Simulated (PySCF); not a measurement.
# How long does PBE0 take for C5H10NO?

C5H10NO (SMILES CC#[N+]C(C)OC) has 17 atoms, and is taken here with a charge of +1 and with spin multiplicity 1. An NMR calculation at the PBE0/pcSseg-1 level (169 basis functions) took 21 s in PySCF, on 1 thread of an Arm Neoverse V1.

Neighbour distances: C–O 1.37 to 1.42 Å, C–N 1.15 to 1.45 Å, C–C 1.40 to 1.52 Å, C–H 1.09 to 1.10 Å. NMR calculations, run with PySCF 2.14.0 (with in-house routines). Settings: density fitting.
- KT2 (pcSseg-1, 169 functions; also field gradients and a triplet excitation): 39 s on 1 thread of an Arm Neoverse V1; mean C shielding 125.4 ppm, mean H shielding 28.25 ppm, HOMO–LUMO gap 4.34 eV
- BHandHLYP (def2-SVP, 148 functions; continuum solvent, benzene): 15 s on 1 thread of an Arm Neoverse V2; mean C shielding 140.6 ppm, mean H shielding 28.87 ppm, HOMO–LUMO gap 9.77 eV
- PBE0 (pcSseg-1, 169 functions; also field gradients): 21 s on 1 thread of an Arm Neoverse V1; mean C shielding 125.4 ppm, mean H shielding 28.39 ppm, HOMO–LUMO gap 6.73 eV

No ratio to KT2/pcSseg-1 is drawn for BHandHLYP/def2-SVP or PBE0/pcSseg-1, since the runs differ in hardware or settings.

Each time is the wall time of a single run on a host shared with other jobs, which makes it rough. Results belong to these settings; their convergence is not shown here.
